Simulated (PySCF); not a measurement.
# The cost of calculations on C5H8BNO3Si

C5H8BNO3Si (SMILES [O-][n+]1ccc([SiH3])c(B(O)O)c1) has 19 atoms, and is taken here as neutral and with spin multiplicity 1. A run at the PBE0/def2-SVP level (198 basis functions) took 16 s in PySCF, on 1 thread of an Arm Neoverse V1. Every run below took under a minute.

Neighbour distances include: Si–C 1.89 Å, N–O 1.26 Å, C–N 1.35 Å, B–O 1.35 Å. NMR calculation, computed with PySCF 2.14.0 (with in-house routines). Settings: 6-31G* (174 functions); density fitting. B97-2 took 29 s on 1 thread of an Arm Neoverse V1. Result: mean C shielding 66.7 ppm, mean H shielding 26.95 ppm, HOMO–LUMO gap 4.53 eV.

The geometry is the same as above. Single point, computed with PySCF 2.14.0 (with in-house routines). Settings: def2-SVP (198 functions); density fitting. PBE0 took 16 s on 1 thread of an Arm Neoverse V1. Result: energy −789.01731 hartree, HOMO–LUMO gap 4.71 eV, dipole 5.83 D.

Each time is the wall time of a single run on a shared host, where other jobs can slow it. Results belong to these settings; their convergence is not shown here.
